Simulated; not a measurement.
# Timings for C5H7P: HF and r²SCAN

C5H7P (SMILES C#CP1CCC1) has 13 atoms, and is taken here as neutral and with spin multiplicity 1. A run at the r²SCAN-D4/def2-SVP level (123 basis functions) took 2.2 s, on 2 threads of an Intel Xeon at 2.7 GHz. Every run below took under ten seconds.

Neighbour distances: C–P 1.77 to 1.88 Å, C–C 1.20 to 1.53 Å, C–H 1.05 to 1.09 Å. Single points, computed with an electronic-structure code. Hardware for each run: 2 threads of an Intel Xeon at 2.7 GHz.
- r²SCAN-D4 (def2-SVP, 123 functions; no search from other starts): 2.2 s; energy −535.60411 hartree
- HF (STO-3G, 41 functions): 0.35 s; energy −527.94186 hartree

No ratio is drawn from the two times, since the runs differ in settings.

The r²SCAN-D4/def2-SVP run was launched with `dft run input.yaml --threads 2 --pin off --max-ram 4350MiB --events-out events.jsonl --progress --plain --runs-dir runs`.

Times are wall-clock times, each measured once on a shared host, where other jobs can slow it. The program was a development build of December 2026, and later builds may differ in speed. Unless noted, its times include a search for a lower state from other starts. Results belong to these settings; their convergence is not shown here.
